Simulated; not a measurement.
The cost of calculations on GaP2H

GaP2H has 4 atoms, and is taken here as neutral and with spin multiplicity 3, which need not be its ground state. A run at the CCSDT(Q)/cc-pVDZ level (68 basis functions) needed 2.5 min, on 1 thread of an Arm Neoverse V2. Every run below took under five minutes.

Neighbour distances: Ga–P 2.63 to 2.67 Å, P–P 2.09 Å, P–H 1.43 Å. Single points, computed with an electronic-structure code. Settings: cc-pVDZ (68 functions). Each run used 1 thread of an Arm Neoverse V2.

Method    Energy (hartree)  Correlation energy (hartree)  Wall time  Notes
PBE       −2607.49554       –                             3.4 s      unrestricted
r²SCAN    −2608.03154       –                             8.0 s      unrestricted
HF        −2605.25755       –                             3.6 s      unrestricted
B3LYP     −2608.18236       –                             4.2 s      unrestricted
PBE0      −2607.58797       –                             4.9 s      unrestricted
ωB97M-V   −2607.94953       –                             21 s       unrestricted
B2PLYP    −2607.41288       –                             5.5 s      24 frozen orbitals; unrestricted
MP2       −2605.52937       −0.28035                      5.5 s      19 frozen orbitals; restricted open-shell
RPA@PBE   −2605.68692       −0.47034                      4.6 s      24 frozen orbitals; unrestricted
CCSD(T)   −2605.56341       −0.30586                      15 s       24 frozen orbitals; unrestricted
CCSDT(Q)  −2605.56624       −0.30869                      2.5 min    24 frozen orbitals; unrestricted

No ratio to PBE is drawn for the higher levels, because of different settings or searches for a lower state. CCSDT(Q) lies 2.83 millihartree below CCSD(T).

The CCSDT(Q) run was launched with:
    dft run in.yaml --threads 1 --pin off --events-out ev --progress --plain --max-ram 2393MiB

Times are wall-clock times, each measured once on a shared host, where other jobs can slow it. The program was a development build of December 2026, and later builds may differ in speed. Unless noted, its times include a search for a lower state from other starts. The results hold for the settings shown, and need not be converged.
